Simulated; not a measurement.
# C2H8O2Sn: results and run times by method

C2H8O2Sn has 13 atoms, and is taken here as neutral and with spin multiplicity 1. A run at the r²SCAN-D4/def2-SVP level (122 basis functions) took 2.1 s, on 2 threads of an Arm Neoverse V2.

Neighbour distances include: Sn–O 2.05 Å, C–O 1.41 Å, Sn–H 1.92 Å, O–H 0.95 Å. No bond of normal length joins C2H6O and SnH2O, which come within 2.67 Å. Single points, run with an electronic-structure code. Each run used 2 threads of an Arm Neoverse V2.
- r²SCAN-D4 (def2-SVP, 122 functions; no search from other starts; core potential): 2.1 s; energy −445.52707 hartree
- HF (STO-3G, 55 functions): 0.44 s; energy −6190.37463 hartree

No cost ratio is given, since the runs differ in settings.

The r²SCAN-D4/def2-SVP run was launched with `dft run input.yaml --threads 2 --pin off --max-ram 4350MiB --events-out events.jsonl --progress --plain --runs-dir runs`.

Each time is the wall time of a single run on a shared host, where other jobs can slow it. The program was a development build of December 2026, and later builds may differ in speed. Unless noted, its times include a search for a lower state from other starts. Results belong to these settings; their convergence is not shown here.
